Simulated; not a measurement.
# What LDA and CCSD(T) cost for C2H4AlB2Cl

C2H4AlB2Cl has 10 atoms, and is taken here as neutral and with spin multiplicity 1. A run at the CCSD(T)/def2-TZVPP level (264 basis functions) needed 2.3 min, on 4 threads of an Arm Neoverse V2. Every run below took under five minutes.

Neighbour distances include: B–Cl 1.75 Å, Al–C 1.95 Å, C–C 1.39 Å, B–C 1.51 to 1.97 Å. Single points, run with an electronic-structure code. Each run used 4 threads of an Arm Neoverse V2.

| Method | Basis | Energy (hartree) | Correlation energy (hartree) | HOMO–LUMO gap (eV) | Dipole (D) | Wall time | Notes |
| --- | --- | --- | --- | --- | --- | --- | --- |
| LDA | def2-TZVPP (264 functions) | −827.13813 | – | 3.31 | – | 1.4 s |  |
| BLYP-D4 | def2-TZVPP (264 functions) | −830.93272 | – | 3.42 | – | 2.6 s |  |
| B97M-V | def2-TZVPP (264 functions) | −830.83796 | – | 3.84 | – | 11 s |  |
| r²SCAN-D4 | def2-TZVPP (264 functions) | −830.83705 | – | 3.91 | 2.46 | 5.5 s | also forces |
| CAM-B3LYP-D4 | def2-TZVPP (264 functions) | −830.91719 | – | 7.68 | – | 3.8 s |  |
| HSE06-D4 | def2-TZVPP (264 functions) | −830.52661 | – | 4.65 | – | 3.5 s |  |
| PBE0-D4 | def2-TZVPP (264 functions) | −830.54911 | – | 5.42 | – | 3.3 s |  |
| PBE-QIDH | def2-TZVPP (264 functions) | −830.34490 | – | – | – | 6.0 s | 14 frozen orbitals |
| MP2 | def2-QZVPP (488 functions) | −829.72498 | −0.81659 | – | – | 21 s | 14 frozen orbitals |
| RPA@PBE | def2-TZVPP (264 functions) | −830.11793 | −1.29701 | – | – | 5.5 s | 14 frozen orbitals |
| CCSD(T) | def2-TZVPP (264 functions) | −829.73280 | −0.84933 | – | – | 2.3 min | 14 frozen orbitals |

With matching settings and hardware, PBE-QIDH/def2-TZVPP took about 4.5 times as long as LDA/def2-TZVPP, RPA@PBE/def2-TZVPP about 4.1 times and CCSD(T)/def2-TZVPP about 100 times. No ratio to LDA/def2-TZVPP is drawn for r²SCAN-D4/def2-TZVPP or MP2/def2-QZVPP, since the runs differ in settings.

Neighbour distances at the start include: B–Cl 1.76 Å, Al–C 1.96 Å, C–C 1.41 Å, B–C 1.52 to 1.99 Å. Geometry optimisations, run with an electronic-structure code.

| Method | Basis | Energy (hartree) | Dipole (D) | Wall time | Hardware |
| --- | --- | --- | --- | --- | --- |
| r²SCAN-D4 | def2-SVP (112 functions) | −830.45953 | 2.41 | 69 s | 1 thread, Intel Xeon Platinum 8488C (Sapphire Rapids) |
| PBE0-D4 | def2-TZVP (222 functions) | −830.54821 | 2.52 | 45 s | 4 threads, Arm Neoverse V2 |

No ratio is drawn from the two times, since the runs differ in hardware and settings.

The CCSD(T)/def2-TZVPP run was launched with `dft run in.yaml --threads 4 --pin off --events-out ev --progress --plain --max-ram 10444MiB`.

Times are wall-clock times, each measured once on a shared host, where other jobs can slow it. The times of the program are those of a development build of December 2026. Unless noted, its times include a search for a lower state from other starts. The results hold for the settings shown, and need not be converged.
